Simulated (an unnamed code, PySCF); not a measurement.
# C4H2FN3: results and run times by method

C4H2FN3 (SMILES N#Cc1cn[nH]c1F) has 10 atoms, and is taken here as neutral and with spin multiplicity 1. A run at the CCSD(T)/def2-SVP level (122 basis functions) finished in 31 s in the unnamed code, on 2 threads of an Arm Neoverse V1.

Neighbour distances include: C–F 1.30 Å, N–N 1.34 Å, C–N 1.16 to 1.34 Å, C–C 1.39 to 1.43 Å. NMR calculations, computed with PySCF 2.14.0 (with in-house routines). Settings: density fitting. Each one ran with 1 thread of an Arm Neoverse N1.

| Method | Basis | Mean C shielding (ppm) | Mean H shielding (ppm) | HOMO–LUMO gap (eV) | Notes |
| --- | --- | --- | --- | --- | --- |
| BLYP | pcSseg-1 (146 functions) | 49.3 | 22.93 | 5.06 | continuum solvent, dimethylsulfoxide |
| revPBE | pcSseg-1 (146 functions) | 56.8 | 22.84 | 5.11 | continuum solvent, dimethylsulfoxide |
| PBE0 | def2-SVP (122 functions) | 74.4 | 23.67 | 7.27 |  |

No ratio to BLYP/pcSseg-1 is drawn for PBE0/def2-SVP, since the runs differ in settings.

Neighbour distances include: C–F 1.30 Å, N–N 1.34 Å, C–N 1.16 to 1.34 Å, C–C 1.39 to 1.43 Å. Single points, run with the unnamed code. Each one ran with 2 threads of an Arm Neoverse V1.

| Method | Basis | Energy (hartree) | Correlation energy (hartree) | Wall time | Notes |
| --- | --- | --- | --- | --- | --- |
| MP2 | def2-TZVPP (276 functions) | −416.97229 | −1.43872 | 11 s | 8 frozen orbitals |
| CCSD(T) | def2-SVP (122 functions) | −416.27684 | −1.22944 | 31 s | 8 frozen orbitals |

No ratio is drawn from the two times, since the runs differ in settings.

Another geometry was used too. Neighbour distances include: C–F 1.32 Å, N–N 1.34 Å, C–N 1.15 to 1.34 Å, C–C 1.38 to 1.42 Å. Single point, run with the unnamed code. Settings: def2-SVP (122 functions); no search from other starts. r²SCAN-D4 took 2.5 s on 2 threads of an Intel Xeon at 2.7 GHz. Result: energy −417.14637 hartree.

The CCSD(T)/def2-SVP run was launched with `dft run input.yaml --threads 2 --pin off --max-ram 5220MiB --events-out events.jsonl --progress --plain --runs-dir runs`.

Each time is the wall time of a single run on a shared host, where other jobs can slow it. The unnamed code was a development build of December 2026, and later builds may differ in speed. Unless noted, its times include a search for a lower state from other starts. The results hold for the settings shown, and need not be converged.
